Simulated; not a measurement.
# Be4S5 at 9 levels of theory: results, times and hardware

Be4S5 has 9 atoms, and is taken here with a charge of −1 and with spin multiplicity 2. A run at the RPA@PBE/def2-TZVPD level (318 basis functions) needed 21 s, on 4 threads of an AMD EPYC 7B13 (Zen 3), building on an earlier run. Every run below took under a minute.

Neighbour distances: Be–S 2.01 to 2.13 Å, Be–Be 2.16 Å. Single points, run with an electronic-structure code. Settings: unrestricted; no search from other starts. Hardware for each run: 4 threads of an AMD EPYC 7B13 (Zen 3).

| Method | Basis | Energy (hartree) | Correlation energy (hartree) | Wall time | Notes |
| --- | --- | --- | --- | --- | --- |
| PBE-D4 | def2-TZVPD (318 functions) | −2049.55634 | – | 13 s | started from an earlier run; also forces |
| revPBE-D4 | def2-TZVPD (318 functions) | −2050.17594 | – | 11 s | started from an earlier run |
| r²SCAN-D4 | def2-TZVPD (318 functions) | −2050.34808 | – | 24 s | started from an earlier run |
| HF | STO-3G (65 functions) | −2024.16354 | – | 0.70 s |  |
| LC-ωPBE | def2-TZVPD (318 functions) | −2049.82968 | – | 23 s | started from an earlier run |
| PBE0-D4 | def2-TZVPD (318 functions) | −2049.73020 | – | 21 s | started from an earlier run |
| r²SCANh-D4 | def2-TZVPD (318 functions) | −2050.33725 | – | 29 s | started from an earlier run |
| MP2 | def2-TZVPD (318 functions) | −2047.85394 | −1.13673 | 22 s | 25 frozen orbitals; started from an earlier run |
| RPA@PBE | def2-TZVPD (318 functions) | −2048.56161 | −1.95251 | 21 s | 25 frozen orbitals; started from an earlier run |

No ratio to PBE-D4/def2-TZVPD is drawn for the higher levels, since the runs differ in settings.

The RPA@PBE/def2-TZVPD run was launched with `dft run in.yaml --threads 4 --pin off --events-out ev --progress --plain --max-ram 4787MiB`.

Each time is the wall time of a single run on a shared host, where other jobs can slow it. The times of the program are those of a development build of December 2026. The results hold for the settings shown, and need not be converged.
